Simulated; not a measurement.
AuPH3Cl: results and run times by method

AuPH3Cl has 6 atoms, and is taken here with a charge of −1 and with spin multiplicity 2. A run at the PBE0-D4/def2-TZVPD level (159 basis functions) took 7.5 s, on 4 threads of an Arm Neoverse V2, building on an earlier run.

Neighbour distances: Au–Cl 2.27 Å, Au–P 2.22 Å, P–H 1.42 Å. Single points, run with an electronic-structure code. Settings: def2-TZVPD (159 functions); unrestricted; no search from other starts; core potential; started from an earlier run. Each one ran with 4 threads of an Arm Neoverse V2.

Method     Energy (hartree)  Wall time
PBE-D4     −938.88622        2.5 s
r²SCAN-D4  −939.19040        11 s
PBE0-D4    −938.90128        7.5 s

No ratio to PBE-D4 is drawn for r²SCAN-D4 or PBE0-D4, because of a start from an earlier run. The highest filled level lies above zero in at least one run, where the extra charge is then held only by the finite basis.

The PBE0-D4 run was launched with:
    dft run in.yaml --threads 4 --pin off --events-out ev --progress --plain --max-ram 3916MiB

Each time is the wall time of a single run on a shared host, where other jobs can slow it. The program was a development build of December 2026, and later builds may differ in speed. Results belong to these settings; their convergence is not shown here.
